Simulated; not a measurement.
# Ag5H6: results and run times by method

Ag5H6 has 11 atoms, and is taken here with a charge of −1 and with spin multiplicity 1. A run at the RPA@PBE/def2-TZVPD level (254 basis functions) finished in 17 s, on 4 threads of an Arm Neoverse V2, building on an earlier run. Every run below took under a minute.

Neighbour distances: Ag–Ag 2.71 to 3.39 Å, Ag–H 1.68 to 1.86 Å. Single points, run with an electronic-structure code. Settings: no search from other starts. Hardware for each run: 4 threads of an Arm Neoverse V2.

| Method | Basis | Energy (hartree) | Correlation energy (hartree) | HOMO–LUMO gap (eV) | Wall time | Notes |
| --- | --- | --- | --- | --- | --- | --- |
| BLYP-D4 | def2-TZVPD (254 functions) | −738.56747 | – | 2.11 | 4.7 s | core potential; started from an earlier run |
| PBE-D4 | def2-TZVPD (254 functions) | −738.78952 | – | 2.13 | 5.5 s | core potential; started from an earlier run; also forces |
| B97M-V | def2-TZVPD (254 functions) | −738.67916 | – | 2.29 | 23 s | core potential; started from an earlier run |
| r²SCAN-D4 | def2-TZVPD (254 functions) | −738.97843 | – | 2.50 | 9.5 s | core potential; started from an earlier run |
| HF | STO-3G (141 functions) | −25736.26055 | – | 6.65 | 6.0 s |  |
| PBE0-D4 | def2-TZVPD (254 functions) | −738.68108 | – | 3.73 | 7.5 s | core potential; started from an earlier run |
| r²SCAN0-D4 | def2-TZVPD (254 functions) | −738.75791 | – | 4.02 | 13 s | core potential; started from an earlier run |
| MP2 | def2-TZVPD (254 functions) | −736.70163 | −2.62169 | – | 8.5 s | no frozen orbitals; core potential; started from an earlier run |
| RPA@PBE | def2-TZVPD (254 functions) | −737.41226 | −3.46481 | – | 17 s | no frozen orbitals; core potential; started from an earlier run |

No ratio to PBE-D4/def2-TZVPD is drawn for the higher levels, since the runs differ in settings. The highest filled level lies above zero in at least one run, where the extra charge is then held only by the finite basis.

The RPA@PBE/def2-TZVPD run was launched with `dft run in.yaml --threads 4 --pin off --events-out ev --progress --plain --max-ram 4787MiB`.

Each time is the wall time of a single run on a shared host, where other jobs can slow it. The times of the program are those of a development build of December 2026. Results belong to these settings; their convergence is not shown here.
